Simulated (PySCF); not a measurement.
# How long does B3LYP take for C2H7BrGaN?

C2H7BrGaN (SMILES C=[CH][GaH-]([NH3+])[Br]) has 12 atoms, and is taken here as neutral and with spin multiplicity 1. An NMR calculation at the B3LYP/pcSseg-1 level (168 basis functions) finished in 26 s in PySCF, on 1 thread of an Arm Neoverse V1. Every run below took under a minute.

Neighbour distances include: Ga–Br 2.36 Å, Ga–N 2.13 Å, Ga–C 1.96 Å, C–C 1.34 Å. NMR calculations, run with PySCF 2.14.0 (with in-house routines). Settings: pcSseg-1 (168 functions); density fitting.

| Method | Mean C shielding (ppm) | Mean H shielding (ppm) | HOMO–LUMO gap (eV) | Wall time | Hardware |
| --- | --- | --- | --- | --- | --- |
| B97-D | 38.2 | 27.15 | 4.75 | 34 s | 1 thread, Arm Neoverse V1 |
| PBE | 33.6 | 26.91 | 4.67 | 33 s | 1 thread, Arm Neoverse V1 |
| B3LYP | 31.3 | 27.13 | 6.31 | 26 s | 1 thread, Arm Neoverse V1 |
| PBE0 | 36.6 | 26.97 | 6.86 | 19 s | 1 thread, Arm Neoverse V2 |

At the same numerical settings on the same kind of machine, B3LYP took about 0.79 times as long as PBE. A ratio under one can come from fewer iterations or a quieter host. No ratio to PBE is drawn for PBE0, since the runs differ in hardware.

Times are wall-clock times, each measured once on a host shared with other jobs, which makes it rough. The results hold for the settings shown, and need not be converged.
